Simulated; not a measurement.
# The cost of calculations on CuH2Se

CuH2Se has 4 atoms, and is taken here with a charge of +1 and with spin multiplicity 1. A run at the CCSD(T)/def2-TZVPPD level (158 basis functions) finished in 16 s, on 2 threads of an Intel Xeon Platinum 8488C (Sapphire Rapids).

Neighbour distances: Cu–Se 2.34 Å, Se–H 1.48 Å. Single points, computed with an electronic-structure code. Each one ran with 2 threads of an Intel Xeon Platinum 8488C (Sapphire Rapids).

| Method | Basis | Energy (hartree) | Correlation energy (hartree) | HOMO–LUMO gap (eV) | Wall time | Notes |
| --- | --- | --- | --- | --- | --- | --- |
| BLYP-D4 | def2-TZVPPD (158 functions) | −4043.16562 | – | – | 2.3 s |  |
| PBE-D4 | def2-TZVPPD (158 functions) | −4042.42323 | – | – | 1.8 s |  |
| B97M-V | def2-TZVPPD (158 functions) | −4042.24711 | – | – | 6.0 s |  |
| r²SCAN-D4 | def2-TZVPPD (158 functions) | −4042.99898 | – | – | 3.0 s |  |
| HSE06-D4 | def2-TZVPPD (158 functions) | −4042.50308 | – | – | 3.1 s |  |
| PBE0-D4 | def2-TZVPPD (158 functions) | −4042.50289 | – | 5.73 | 3.4 s |  |
| ωB97M-V | def2-TZVPPD (158 functions) | −4042.79943 | – | – | 6.5 s |  |
| B2PLYP | def2-TZVPPD (158 functions) | −4042.37220 | – | – | 9.0 s | 18 frozen orbitals |
| MP2 | def2-QZVPPD (264 functions) | −4040.91718 | −1.09640 | – | 11 s | 18 frozen orbitals |
| CCSD(T) | def2-TZVPPD (158 functions) | −4040.47546 | −0.74228 | – | 16 s | 18 frozen orbitals |

With matching settings and hardware, ωB97M-V/def2-TZVPPD took about 3.7 times as long as PBE-D4/def2-TZVPPD, B2PLYP/def2-TZVPPD about 5.1 times and CCSD(T)/def2-TZVPPD about 9.1 times. No ratio to PBE-D4/def2-TZVPPD is drawn for MP2/def2-QZVPPD, since the runs differ in settings.

The CCSD(T)/def2-TZVPPD run was launched with `dft run in.yaml --threads 2 --pin off --events-out ev --progress --plain --max-ram 5222MiB`.

Times are wall-clock times, each measured once on a shared host, where other jobs can slow it. The program was a development build of December 2026, and later builds may differ in speed. Unless noted, its times include a search for a lower state from other starts. Results belong to these settings; their convergence is not shown here.
